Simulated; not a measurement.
# What PBE and CCSD(T) cost for As3H3

As3H3 has 6 atoms, and is taken here as neutral and with spin multiplicity 1. A run at the CCSD(T)/def2-TZVPP level (186 basis functions) needed 50 s, on 4 threads of an Intel Xeon Platinum 8259CL (Cascade Lake), building on an earlier run.

Neighbour distances: As–As 2.47 to 2.49 Å, As–H 1.54 to 1.55 Å. Single points, computed with an electronic-structure code. Settings: no search from other starts; started from an earlier run. Hardware for each run: 4 threads of an Intel Xeon Platinum 8259CL (Cascade Lake).

| Method | Basis | Energy (hartree) | Correlation energy (hartree) | HOMO–LUMO gap (eV) | Dipole (D) | Wall time | Notes |
| --- | --- | --- | --- | --- | --- | --- | --- |
| LDA | def2-TZVP (162 functions) | −6699.59670 | – | 4.31 | – | 0.85 s |  |
| PBE-D4 | def2-TZVP (162 functions) | −6708.47090 | – | 4.36 | – | 1.3 s |  |
| r²SCAN-D4 | def2-TZVP (162 functions) | −6709.44391 | – | 4.66 | 0.29 | 3.0 s | also forces |
| HF | def2-TZVP (162 functions) | −6704.37079 | – | 11.02 | – | 2.2 s |  |
| BHLYP-D4 | def2-TZVP (162 functions) | −6709.42009 | – | 7.63 | – | 2.3 s |  |
| PBE0-D4 | def2-TZVP (162 functions) | −6708.65939 | – | 6.02 | – | 2.4 s |  |
| ωB97M-V | def2-TZVP (162 functions) | −6709.07900 | – | 9.72 | – | 6.0 s |  |
| MP2 | def2-TZVP (162 functions) | −6705.16356 | −0.79268 | – | – | 2.5 s | 27 frozen orbitals |
| RPA@PBE | def2-TZVP (162 functions) | −6705.51099 | −1.20612 | – | – | 2.4 s | 27 frozen orbitals |
| CCSD(T) | def2-TZVPP (186 functions) | −6705.22225 | −0.85078 | – | – | 50 s | 27 frozen orbitals |

No ratio to PBE-D4/def2-TZVP is drawn for the higher levels, because of different settings or a start from an earlier run.

The CCSD(T)/def2-TZVPP run was launched with `dft run in.yaml --threads 4 --pin off --events-out ev --progress --plain --max-ram 3916MiB`.

Each time is the wall time of a single run on a host shared with other jobs, which makes it rough. The program was a development build of December 2026, and later builds may differ in speed. Results belong to these settings; their convergence is not shown here.
